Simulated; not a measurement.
# What HF and r²SCAN cost for C2H4NaSi

C2H4NaSi (SMILES [Na][Si+]1CC1) has 8 atoms, and is taken here with a charge of +1 and with spin multiplicity 3, which need not be its ground state. A run at the r²SCAN-D4/def2-SVP level (81 basis functions) needed 4.8 s, on 2 threads of an Intel Xeon at 2.5 GHz (Skylake/Cascade Lake). Every run below took under ten seconds.

Neighbour distances: Na–Si 2.89 Å, Si–C 2.08 to 2.09 Å, C–C 1.42 Å, C–H 1.08 Å. Single points, run with an electronic-structure code. Settings: unrestricted. Each run used 2 threads of an Intel Xeon at 2.5 GHz (Skylake/Cascade Lake).
- r²SCAN-D4 (def2-SVP, 81 functions; no search from other starts): 4.8 s; energy −529.79029 hartree
- HF (STO-3G, 32 functions): 0.73 s; energy −522.39810 hartree

No ratio is drawn from the two times, since the runs differ in settings.

The r²SCAN-D4/def2-SVP run was launched with `dft run input.yaml --threads 2 --pin off --max-ram 4350MiB --events-out events.jsonl --progress --plain --runs-dir runs`.

Times are wall-clock times, each measured once on a host shared with other jobs, which makes it rough. The program was a development build of December 2026, and later builds may differ in speed. Unless noted, its times include a search for a lower state from other starts. Results belong to these settings; their convergence is not shown here.
